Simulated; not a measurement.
# The cost of calculations on CH7N3

CH7N3 has 11 atoms, and is taken here with a charge of +1 and with spin multiplicity 2. A run at the PBE0/def2-TZVPD level (211 basis functions) took 2.1 min, on 1 thread of an Intel Xeon at 2.5 GHz (Skylake/Cascade Lake).

Neighbour distances: C–N 1.45 Å, N–H 1.01 to 1.02 Å, C–H 1.10 Å. Single points, run with an electronic-structure code. Settings: unrestricted. Each one ran with 2 threads of an AMD EPYC 7B13 (Zen 3).
- PBE-D3(BJ) (x2c-TZVPPall, 222 functions; also forces): 14 s; energy −206.19645 hartree
- PBE-QIDH (6-31G*, 70 functions; 4 frozen orbitals; density fitting): 2.7 s; energy −205.86419 hartree

No cost ratio is given, since the runs differ in settings.

Another geometry was used too. Neighbour distances: C–N 1.44 to 1.45 Å, N–H 1.02 Å, C–H 1.11 Å. Single point, run with an electronic-structure code. Settings: def2-TZVPD (211 functions); unrestricted. PBE0 took 2.1 min on 1 thread of an Intel Xeon at 2.5 GHz (Skylake/Cascade Lake). Result: energy −206.07823 hartree.

The PBE0/def2-TZVPD run was launched with `dft run input.yaml --threads 1 --pin off --max-ram 2610MiB --events-out events.jsonl --progress --plain --runs-dir runs`.

Each time is the wall time of a single run on a shared host, where other jobs can slow it. The times of the program are those of a development build of December 2026. Unless noted, its times include a search for a lower state from other starts. Results belong to these settings; their convergence is not shown here.
